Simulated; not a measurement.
# CH7BSiZn: results and run times by method

CH7BSiZn has 11 atoms, and is taken here as neutral and with spin multiplicity 1. A geometry optimisation at the PBE0-D4/def2-TZVP level (189 basis functions) finished in 39 s, on 4 threads of an Arm Neoverse V2. Every run below took under a minute.

Neighbour distances include: Zn–C 2.03 Å, Zn–B 2.42 Å, Si–C 1.89 Å, B–C 1.52 Å. Single points, run with an electronic-structure code. Each run used 2 threads of an AMD EPYC (Zen 3).

| Method | Basis | Energy (hartree) | Wall time | Notes |
| --- | --- | --- | --- | --- |
| r²SCAN-D4 | def2-SVP (112 functions) | −2135.53667 | 6.3 s | no search from other starts |
| HF | STO-3G (44 functions) | −2108.62289 | 8.1 s |  |

No cost ratio is given, since the runs differ in settings.

Neighbour distances at the start include: Zn–C 1.99 Å, Zn–B 2.57 Å, Si–C 1.89 Å, B–C 1.52 Å. Geometry optimisation, computed with an electronic-structure code. Settings: def2-TZVP (189 functions). PBE0-D4 took 39 s on 4 threads of an Arm Neoverse V2. Result: energy −2135.60056 hartree, dipole 1.26 D.

The PBE0-D4/def2-TZVP run was launched with `dft run in.yaml --threads 4 --pin off --events-out ev --progress --plain --max-ram 10444MiB`.

Each time is the wall time of a single run on a shared host, where other jobs can slow it. The program was a development build of December 2026, and later builds may differ in speed. Unless noted, its times include a search for a lower state from other starts. The results hold for the settings shown, and need not be converged.
